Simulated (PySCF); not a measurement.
# Timings for NdH4: PBE and B3LYP

NdH4 has 5 atoms, and is taken here as neutral and with spin multiplicity 1. A run at the B3LYP level (50 basis functions) finished in 1.0 s in PySCF, on 2 threads of an AMD EPYC 9R45 (Zen 5), building on an earlier run. Every run below took under ten seconds.

Neighbour distances: Nd–H 1.95 Å. Single points with forces, run with PySCF 2.14.0. Settings: Nd lcecp-2-SVP with ECP48, H def2-SVP (50 functions); density fitting; 2 f electrons in the core, outside the multiplicity; started from an earlier run. Each run used 2 threads of an AMD EPYC 9R45 (Zen 5).

| Method | Energy (hartree) | HOMO–LUMO gap (eV) | Wall time |
| --- | --- | --- | --- |
| PBE | −42.26483 | 3.59 | 1.1 s |
| B3LYP | −42.28354 | 5.32 | 1.0 s |

No cost ratio is given, because of a start from an earlier run.

The B3LYP run was launched with `OMP_NUM_THREADS=2 python run.py`.

Times are wall-clock times, each measured once on a host shared with other jobs, which makes it rough. The results hold for the settings shown, and need not be converged.
